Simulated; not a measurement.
# Sb3As: results and run times by method

Sb3As has 4 atoms, and is taken here as neutral and with spin multiplicity 1. A run at the CCSD(T)/def2-SVP level (110 basis functions) finished in 4.6 s, on 4 threads of an Arm Neoverse V2, building on an earlier run. Every run below took under a minute.

Neighbour distances: Sb–Sb 2.85 Å, Sb–As 2.68 Å. Single points, computed with an electronic-structure code. Settings: no search from other starts; core potential; started from an earlier run. Each one ran with 4 threads of an Arm Neoverse V2.

| Method | Basis | Energy (hartree) | Correlation energy (hartree) | HOMO–LUMO gap (eV) | Wall time | Notes |
| --- | --- | --- | --- | --- | --- | --- |
| LDA | def2-TZVP (198 functions) | −2952.44794 | – | 3.30 | 1.1 s |  |
| PBE-D4 | def2-TZVP (198 functions) | −2956.46920 | – | 3.33 | 1.8 s |  |
| B97M-V | def2-TZVP (198 functions) | −2956.35293 | – | 3.61 | 8.0 s |  |
| r²SCAN-D4 | def2-TZVP (198 functions) | −2957.06841 | – | 3.62 | 4.2 s |  |
| PBE0-D4 | def2-TZVP (198 functions) | −2956.55181 | – | 4.75 | 3.5 s |  |
| ωB97M-V | def2-TZVP (198 functions) | −2956.54292 | – | 8.06 | 11 s |  |
| B2PLYP | def2-TZVP (198 functions) | −2955.79843 | – | – | 6.5 s | 21 frozen orbitals |
| MP2 | def2-TZVP (198 functions) | −2953.41036 | −1.30909 | – | 3.9 s | 21 frozen orbitals |
| RPA@PBE | def2-TZVP (198 functions) | −2953.76359 | −1.72355 | – | 6.0 s | 21 frozen orbitals |
| CCSD(T) | def2-SVP (110 functions) | −2952.40747 | −0.61048 | – | 4.6 s | 21 frozen orbitals |

No ratio to PBE-D4/def2-TZVP is drawn for the higher levels, because of different settings or a start from an earlier run.

The CCSD(T)/def2-SVP run was launched with `dft run in.yaml --threads 4 --pin off --events-out ev --progress --plain --max-ram 3916MiB`.

Times are wall-clock times, each measured once on a shared host, where other jobs can slow it. The program was a development build of December 2026, and later builds may differ in speed. The results hold for the settings shown, and need not be converged.
